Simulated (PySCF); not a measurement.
# How long does B3LYP take for C3H7FOSi?

C3H7FOSi (SMILES CC(F)=CO[SiH3]) has 13 atoms, and is taken here as neutral and with spin multiplicity 1. An NMR calculation at the B3LYP/pcSseg-1 level (144 basis functions) needed 22 s in PySCF, on 1 thread of an Arm Neoverse N1. Every run below took under a minute.

Neighbour distances include: Si–O 1.68 Å, C–F 1.34 Å, C–O 1.36 Å, C–C 1.34 to 1.48 Å. NMR calculations, run with PySCF 2.14.0 (with in-house routines). Settings: pcSseg-1 (144 functions); density fitting.
- KT2: 30 s on 1 thread of an Arm Neoverse N1; mean C shielding 85.9 ppm, mean H shielding 27.24 ppm, HOMO–LUMO gap 4.33 eV
- PBE: 28 s on 1 thread of an Arm Neoverse N1; mean C shielding 78.6 ppm, mean H shielding 27.25 ppm, HOMO–LUMO gap 4.44 eV
- B3LYP: 22 s on 1 thread of an Arm Neoverse N1; mean C shielding 76.1 ppm, mean H shielding 27.53 ppm, HOMO–LUMO gap 6.16 eV
- PBE0 (also field gradients and fields on a grid): 19 s on 1 thread of an Arm Neoverse V1; mean C shielding 82.2 ppm, mean H shielding 27.37 ppm, HOMO–LUMO gap 6.56 eV

On like hardware and at like settings, B3LYP took about 0.77 times as long as PBE. A ratio under one can come from fewer iterations or a quieter host. No ratio to PBE is drawn for PBE0, since the runs differ in hardware and settings.

Each time is the wall time of a single run on a host shared with other jobs, which makes it rough. The results hold for the settings shown, and need not be converged.
